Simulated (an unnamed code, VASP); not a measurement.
# What r²SCAN cost for SrBr

The system is a crystal of composition SrBr. A relaxation of cell and atoms at the r²SCAN level (2 atoms, 12×12×12 k mesh) needed 41 s in the unnamed code, on 1 thread of an Arm Neoverse V2.

Starting cell: 2 atoms, space group Fm-3m, edges of 4.448 Å, angles of 60°, 31.12 Å³ per atom. Relaxation of cell and atoms, run with the unnamed code. Settings: plane waves to 500 eV with PAW; a 12×12×12 k mesh; no spin polarisation. r²SCAN took 41 s on 1 thread of an Arm Neoverse V2. Result: relaxed volume 31.85 Å³/atom, no gap.

Starting cell: 2 atoms, space group Fm-3m, edges of 4.471 Å, angles of 60°, 31.60 Å³ per atom. Relaxation of cell and atoms, computed with VASP 6.6.1. Settings: plane waves to 500 eV with PAW (Br, Sr_sv); a 12×12×12 k mesh; no spin polarisation; PBE with 1 MPI rank on an Intel Xeon Platinum 8488C (Sapphire Rapids). Result: relaxed volume 33.62 Å³/atom, no gap.

A busy host probably lengthened the run of PBE.

The r²SCAN run was launched with `dft run input.yaml --threads 1 --pin off --max-ram 2560MiB --backend cpu --events-out ev --progress --plain --runs-dir out`.

Each time is the wall time of a single run on a host shared with other jobs, which makes it rough. The unnamed code was a development build of December 2026, and later builds may differ in speed. Results belong to these settings; their convergence is not shown here.
